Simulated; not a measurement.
# C6H9CrO6 at 2 levels of theory: results, times and hardware

C6H9CrO6 has 22 atoms, and is taken here with a charge of −1 and with spin multiplicity 1. A run at the HSE06-D3(BJ)-ATM/def2-TZVP level (471 basis functions) finished in 8.0 s, on one NVIDIA H100 GPU and 2 threads of an AMD EPYC 7R13 (Zen 3). Every run below took under ten seconds.

Neighbour distances include: Cr–O 1.97 to 2.06 Å, Cr–C 2.35 to 2.36 Å, C–O 1.25 to 1.32 Å, C–C 1.46 to 1.54 Å. The geometry need not be a minimum. Single point with forces, computed with an electronic-structure code. Settings: def2-TZVP (471 functions); no search from other starts; density fitting; scalar-relativistic. HSE06-D3(BJ)-ATM took 8.0 s on one NVIDIA H100 GPU and 2 threads of an AMD EPYC 7R13 (Zen 3). Result: energy −1734.97986 hartree.

Another geometry was used too. Neighbour distances include: Cr–O 2.02 Å, Cr–C 2.37 Å, C–O 1.28 Å, C–C 1.50 Å. Single point with forces, run with an electronic-structure code. Settings: def2-mTZVPP (336 functions). SVWN5 took 5.5 s on one NVIDIA H100 GPU and 2 threads of an AMD EPYC 7R13 (Zen 3). Result: energy −1722.80230 hartree.

The HSE06-D3(BJ)-ATM/def2-TZVP run was launched with `dft run in.yaml --threads 2 --pin off --events-out ev --progress --plain --max-ram 22528MiB --backend cuda --devices 0, --max-vram 18GiB`.

Times are wall-clock times, each measured once on a host shared with other jobs, which makes it rough. Other jobs may have used the GPU too. The program was a development build of December 2026, and later builds may differ in speed. Unless noted, its times include a search for a lower state from other starts. The results hold for the settings shown, and need not be converged.
